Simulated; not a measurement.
What PBE and CCSD(T) cost for Ru2H4

Ru2H4 has 6 atoms, and is taken here with a charge of +1 and with spin multiplicity 4, which need not be its ground state. A run at the CCSD(T)/def2-TZVP level (104 basis functions) finished in 44 s, on 4 threads of an Arm Neoverse V2, building on an earlier run.

Neighbour distances: Ru–Ru 2.22 Å, Ru–H 1.57 Å. Single points, computed with an electronic-structure code. Settings: unrestricted; no search from other starts. Each one ran with 4 threads of an Arm Neoverse V2.

Method     Basis                      Energy (hartree)  Correlation energy (hartree)  Wall time  Notes
PBE-D4     def2-TZVP (104 functions)  −191.94035        –                             1.4 s      core potential; started from an earlier run
revPBE-D4  def2-TZVP (104 functions)  −192.03255        –                             1.3 s      core potential; started from an earlier run
r²SCAN-D4  def2-TZVP (104 functions)  −191.95698        –                             2.9 s      core potential; started from an earlier run
HF         STO-3G (58 functions)      −8797.38426       –                             2.0 s
BHLYP-D4   def2-TZVP (104 functions)  −191.56305        –                             4.4 s      core potential; started from an earlier run
LC-ωPBE    def2-TZVP (104 functions)  −191.84100        –                             4.2 s      core potential; started from an earlier run
ωB97X-V    def2-TZVP (104 functions)  −191.72808        –                             16 s       core potential; started from an earlier run
B2PLYP     def2-TZVP (104 functions)  −191.57461        –                             3.6 s      no frozen orbitals; core potential; started from an earlier run
RPA@PBE    def2-TZVP (104 functions)  −191.52238        −1.50446                      1.9 s      no frozen orbitals; core potential; started from an earlier run
CCSD(T)    def2-TZVP (104 functions)  −191.17647        −1.02147                      44 s       no frozen orbitals; core potential; started from an earlier run

No ratio to PBE-D4/def2-TZVP is drawn for the higher levels, because of different settings or a start from an earlier run. ⟨S²⟩ of the unrestricted determinant reaches 5.22, against 3.75 for a pure spin state. The T1 diagnostic reaches 0.079, so coupled cluster is less dependable here than usual.

The CCSD(T)/def2-TZVP run was launched with:
    dft run in.yaml --threads 4 --pin off --events-out ev --progress --plain --max-ram 3916MiB

Times are wall-clock times, each measured once on a shared host, where other jobs can slow it. The times of the program are those of a development build of December 2026. Results belong to these settings; their convergence is not shown here.
